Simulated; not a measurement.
# What r²SCANh and PBE0 cost for C2H5BrSi

C2H5BrSi has 9 atoms, and is taken here with a charge of −1 and with spin multiplicity 2. A run at the PBE0/def2-TZVPD level (219 basis functions) took 10 s, on 2 threads of an Arm Neoverse V1. Every run below took under a minute.

Neighbour distances include: Si–Br 2.25 Å, Si–C 1.87 Å, C–C 1.35 Å, Si–H 1.50 Å. Single point, run with an electronic-structure code. Settings: def2-TZVPD (219 functions); unrestricted; no search from other starts. PBE0 took 10 s on 2 threads of an Arm Neoverse V1. Result: energy −2942.39253 hartree.

Another geometry was used too. Neighbour distances include: Si–Br 2.23 Å, Si–C 1.85 Å, C–C 1.33 Å, Si–H 1.48 Å. Single point, computed with an electronic-structure code. Settings: def2-SVPD (145 functions); restricted open-shell. r²SCANh-D3(BJ) took 10 s on 4 threads of an Intel Xeon at 2.6 GHz. Result: energy −2942.30994 hartree.

The PBE0/def2-TZVPD run was launched with `dft run input.yaml --threads 2 --pin off --max-ram 4350MiB --events-out events.jsonl --progress --plain --runs-dir runs`.

Times are wall-clock times, each measured once on a shared host, where other jobs can slow it. The program was a development build of December 2026, and later builds may differ in speed. Unless noted, its times include a search for a lower state from other starts. Results belong to these settings; their convergence is not shown here.
